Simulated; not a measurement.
# What r²SCAN and CCSD(T) cost for CH3AlClF

CH3AlClF (SMILES [F][AlH-]1[CH2][Cl+]1) has 7 atoms, and is taken here as neutral and with spin multiplicity 1. A run at the CCSD(T)/def2-TZVP level (154 basis functions) finished in 65 s, on 1 thread of an Intel Xeon at 2.5 GHz (Skylake/Cascade Lake). Every run below took under five minutes.

Neighbour distances include: Al–Cl 2.60 Å, C–Cl 1.89 Å, Al–F 1.66 Å, Al–C 1.96 Å. Single points, run with an electronic-structure code. Each one ran with 1 thread of an Intel Xeon at 2.5 GHz (Skylake/Cascade Lake).
- PBE0 (def2-TZVPD, 193 functions; also forces): 23 s; energy −842.12763 hartree, HOMO–LUMO gap 7.21 eV, dipole 2.43 D
- CCSD(T) (def2-TZVP, 154 functions; 12 frozen orbitals): 65 s; energy −841.36788 hartree, correlation energy −0.74184 hartree

No ratio is drawn from the two times, since the runs differ in settings.

Another geometry was used too. Neighbour distances include: Al–Cl 2.24 Å, C–Cl 1.85 Å, Al–F 1.65 Å, Al–C 2.00 Å. Single point, run with an electronic-structure code. Settings: def2-SVP (79 functions); no search from other starts. r²SCAN-D4 took 6.0 s on 1 thread of an Intel Xeon at 2.5 GHz (Skylake/Cascade Lake). Result: energy −841.99287 hartree.

A busy host probably lengthened the run of r²SCAN-D4.

The CCSD(T)/def2-TZVP run was launched with `dft run input.yaml --threads 1 --pin off --max-ram 2610MiB --events-out events.jsonl --progress --plain --runs-dir runs`.

Times are wall-clock times, each measured once on a shared host, where other jobs can slow it. The times of the program are those of a development build of December 2026. Unless noted, its times include a search for a lower state from other starts. The results hold for the settings shown, and need not be converged.
